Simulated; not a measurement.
# Timings for CHSeSi: PBE, CCSD(T) and more

CHSeSi has 4 atoms, and is taken here with a charge of +1 and with spin multiplicity 1. A run at the CCSD(T)/def2-TZVPP level (135 basis functions) needed 18 s, on 2 threads of an Arm Neoverse V1. Every run below took under a minute.

Neighbour distances: Si–Se 2.46 Å, C–Se 1.74 Å, Si–C 1.99 Å, Si–H 1.56 Å. Single points, run with an electronic-structure code. Settings: def2-TZVPP (135 functions). Each one ran with 2 threads of an Arm Neoverse V1.
- PBE-D4: 1.5 s; energy −2728.79238 hartree
- r²SCAN-D4: 3.7 s; energy −2729.27108 hartree
- B3LYP-D4: 3.0 s; energy −2729.39202 hartree
- PBE0-D4: 2.5 s; energy −2728.87895 hartree, HOMO–LUMO gap 3.99 eV
- ωB97M-V: 7.5 s; energy −2729.16541 hartree
- CCSD(T) (15 frozen orbitals): 18 s; energy −2727.36964 hartree, correlation energy −0.56536 hartree

At the same numerical settings on the same kind of machine, r²SCAN-D4 took about 2.5 times as long as PBE-D4, ωB97M-V about 5.2 times and CCSD(T) about 12 times.

The CCSD(T) run was launched with `dft run in.yaml --threads 2 --pin off --events-out ev --progress --plain --max-ram 4352MiB`.

Times are wall-clock times, each measured once on a host shared with other jobs, which makes it rough. The program was a development build of December 2026, and later builds may differ in speed. Unless noted, its times include a search for a lower state from other starts. Results belong to these settings; their convergence is not shown here.
